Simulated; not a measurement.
Timings for CuPO4: PBEsol and r²SCAN

The system is a crystal of composition CuPO4. A relaxation of cell and atoms at the r²SCAN+rVV10 level (6 atoms, 8×8×6 k mesh) needed 30 s, on 2 threads of an Intel Xeon Platinum 8259CL (Cascade Lake).

Starting cell: 6 atoms, space group P4/mmm, edges of 3.228, 3.228 and 4.844 Å, angles of 90°, 8.41 Å³ per atom. Relaxation of cell and atoms, computed with an electronic-structure code. Settings: plane waves to 500 eV with PAW; an 8×8×6 k mesh; no spin polarisation. r²SCAN+rVV10 took 30 s on 2 threads of an Intel Xeon Platinum 8259CL (Cascade Lake). Result: relaxed volume 8.35 Å³/atom, no gap.

Starting cell: 6 atoms, space group P1, edges of 3.236, 3.268 and 4.898 Å, angles of 90.7°, 89.8° and 90.6°, 8.63 Å³ per atom. Relaxation of cell and atoms, computed with an electronic-structure code. Further output: fields on a grid. Settings: plane waves to 420 eV with PAW; a 6×6×4 k mesh; no spin polarisation. PBEsol took 11 min on 2 threads of an Intel Xeon Platinum 8259CL (Cascade Lake). Result: relaxed volume 12.06 Å³/atom, gap 0.25 eV.

The r²SCAN+rVV10 run was launched with:
    dft run input.yaml --threads 2 --pin off --max-ram 2211MiB --backend cpu --events-out ev --progress --plain --runs-dir out

Times are wall-clock times, each measured once on a shared host, where other jobs can slow it. The program was a development build of December 2026, and later builds may differ in speed. Gaps are read on the k mesh, which can miss the band edges. Results belong to these settings; their convergence is not shown here.
